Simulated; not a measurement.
# SiH2O2F2: results and run times by method

SiH2O2F2 has 7 atoms, and is taken here with a charge of −1 and with spin multiplicity 2. A run at the CCSD(T)/def2-SVP level (84 basis functions) needed 35 s, on 1 thread of an Intel Xeon Platinum 8259CL (Cascade Lake). Every run below took under a minute.

Neighbour distances: Si–F 1.69 to 1.75 Å, Si–O 1.73 Å, O–H 0.97 Å. Single points, computed with an electronic-structure code. Settings: def2-SVP (84 functions); unrestricted. Each one ran with 1 thread of an Intel Xeon Platinum 8259CL (Cascade Lake).

| Method | Energy (hartree) | Correlation energy (hartree) | Wall time | Notes |
| --- | --- | --- | --- | --- |
| PBE | −640.13888 | – | 3.6 s |  |
| SVWN5 | −637.15255 | – | 1.7 s |  |
| r²SCAN | −640.45778 | – | 9.0 s |  |
| HF | −638.48546 | – | 2.2 s |  |
| B3LYP | −640.64912 | – | 5.4 s |  |
| PBE0-D4 | −640.17075 | – | 5.4 s |  |
| ωB97M-V | −640.52111 | – | 22 s |  |
| B2PLYP | −640.23308 | – | 8.1 s | 9 frozen orbitals |
| MP2 | −639.32726 | −0.84180 | 3.6 s | 9 frozen orbitals |
| RPA@PBE | −639.67067 | −1.23991 | 6.6 s | 9 frozen orbitals |
| CCSD(T) | −639.35779 | −0.87233 | 35 s | 9 frozen orbitals |

No ratio to PBE is drawn for the higher levels, because of different settings or searches for a lower state. MP2 gives 97 % of the correlation energy of CCSD(T).

The CCSD(T) run was launched with `dft run in.yaml --threads 1 --pin off --max-ram 3480MiB --events-out events.jsonl --progress --plain --runs-dir runs`.

Times are wall-clock times, each measured once on a host shared with other jobs, which makes it rough. The program was a development build of December 2026, and later builds may differ in speed. Unless noted, its times include a search for a lower state from other starts. Results belong to these settings; their convergence is not shown here.
